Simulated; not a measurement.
# B2H3OCl at 6 levels of theory: results, times and hardware

B2H3OCl has 7 atoms, and is taken here as neutral and with spin multiplicity 1. A run at the CCSD(T)/def2-TZVPP level (177 basis functions) finished in 48 s, on 2 threads of an Arm Neoverse V1. Every run below took under a minute.

Neighbour distances: B–O 1.38 Å, B–B 1.57 Å, Cl–H 1.29 Å, B–H 1.18 Å. No bond of normal length joins B2H2O and HCl, which come within 1.97 Å. Single points, run with an electronic-structure code. Settings: def2-TZVPP (177 functions). Hardware for each run: 2 threads of an Arm Neoverse V1.

| Method | Energy (hartree) | Correlation energy (hartree) | HOMO–LUMO gap (eV) | Wall time | Notes |
| --- | --- | --- | --- | --- | --- |
| PBE-D4 | −586.64224 | – | – | 1.9 s |  |
| r²SCAN-D4 | −586.89092 | – | – | 4.1 s |  |
| B3LYP-D4 | −587.03060 | – | – | 3.0 s |  |
| PBE0-D4 | −586.69047 | – | 5.99 | 2.9 s |  |
| ωB97M-V | −586.92415 | – | – | 9.5 s |  |
| CCSD(T) | −586.24081 | −0.68985 | – | 48 s | 8 frozen orbitals |

At the same numerical settings on the same kind of machine, r²SCAN-D4 took about 2.2 times as long as PBE-D4, ωB97M-V about 5.1 times and CCSD(T) about 26 times.

The CCSD(T) run was launched with `dft run in.yaml --threads 2 --pin off --events-out ev --progress --plain --max-ram 4352MiB`.

Times are wall-clock times, each measured once on a host shared with other jobs, which makes it rough. The times of the program are those of a development build of December 2026. Unless noted, its times include a search for a lower state from other starts. The results hold for the settings shown, and need not be converged.
